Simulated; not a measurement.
# The cost of calculations on AuCd26Te27

The system is a supercell of composition AuCd26Te27 with a charge of −1 per cell. A run at the HSE06 level (54 atoms, 1×1×1 shifted k mesh) finished in 42 s, on one NVIDIA H100 GPU and 4 threads of an AMD EPYC 7R13 (Zen 3), building on an earlier run. Every run below took under a minute.

Cell: 54 atoms, edges of 13.908 Å, angles of 60°, 35.23 Å³ per atom. Single points with forces, computed with an electronic-structure code. Settings: no spin polarisation. Hardware for each run: one NVIDIA H100 GPU and 4 threads of an AMD EPYC 7R13 (Zen 3).

| Method | Basis | k mesh | Gap (eV) | Largest force (eV/Å) | Wall time | Notes |
| --- | --- | --- | --- | --- | --- | --- |
| PBE | PAW (an earlier set), 420 eV | 2×2×2 shifted | 1.04 | 0.111 | 18 s | started from an earlier run; also populations and analysis of states |
| r²SCAN | PAW (an earlier set), 500 eV | 2×2×2 shifted | 1.39 | 0.089 | 13 s |  |
| HSE06 | PAW (an earlier set), 420 eV | 1×1×1 shifted | – | 0.080 | 42 s | started from an earlier run; also populations and analysis of states |

No ratio to PBE is drawn for r²SCAN or HSE06, since the runs differ in settings. At one k point in this cell, the results of HSE06 may be off.

Times are wall-clock times, each measured once on a host shared with other jobs, which makes it rough. Other jobs may have used the GPU too. The times of the program are those of a development build of December 2026. Gaps lie between the cell's highest filled and lowest empty level on the k mesh. The results hold for the settings shown, and need not be converged.
